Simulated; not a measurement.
# How long does CCSD(T) take for Be2H2Br2?

Be2H2Br2 has 6 atoms, and is taken here as neutral and with spin multiplicity 1. A run at the CCSD(T)/def2-TZVPP level (162 basis functions) took 55 s, on 4 threads of an Intel Xeon at 2.5 GHz, building on an earlier run.

Neighbour distances: Be–Br 2.18 Å, Be–H 1.33 Å. Single points, computed with an electronic-structure code. Settings: no search from other starts; started from an earlier run. Hardware for each run: 4 threads of an Intel Xeon at 2.5 GHz.

| Method | Basis | Energy (hartree) | Correlation energy (hartree) | HOMO–LUMO gap (eV) | Wall time | Notes |
| --- | --- | --- | --- | --- | --- | --- |
| PBE-D4 | def2-TZVP (146 functions) | −5178.29088 | – | 5.34 | 2.1 s |  |
| revPBE-D4 | def2-TZVP (146 functions) | −5178.69375 | – | 5.46 | 2.0 s |  |
| r²SCAN-D4 | def2-TZVP (146 functions) | −5179.08600 | – | 6.10 | 3.6 s |  |
| HF | def2-TZVP (146 functions) | −5175.41120 | – | 13.28 | 2.7 s |  |
| HSE06-D4 | def2-TZVP (146 functions) | −5178.49425 | – | 6.71 | 3.6 s |  |
| LC-ωPBE | def2-TZVP (146 functions) | −5178.39212 | – | 12.36 | 2.9 s |  |
| r²SCANh-D4 | def2-TZVP (146 functions) | −5179.08626 | – | 6.84 | 5.0 s |  |
| MP2 | def2-TZVP (146 functions) | −5176.11451 | −0.70321 | – | 2.7 s | 18 frozen orbitals |
| RPA@PBE | def2-TZVP (146 functions) | −5176.49115 | −1.12035 | – | 3.3 s | 18 frozen orbitals |
| CCSD(T) | def2-TZVPP (162 functions) | −5176.17494 | −0.76307 | – | 55 s | 18 frozen orbitals |

No ratio to PBE-D4/def2-TZVP is drawn for the higher levels, because of different settings or a start from an earlier run.

The CCSD(T)/def2-TZVPP run was launched with `dft run in.yaml --threads 4 --pin off --events-out ev --progress --plain --max-ram 3916MiB`.

Each time is the wall time of a single run on a host shared with other jobs, which makes it rough. The times of the program are those of a development build of December 2026. Results belong to these settings; their convergence is not shown here.
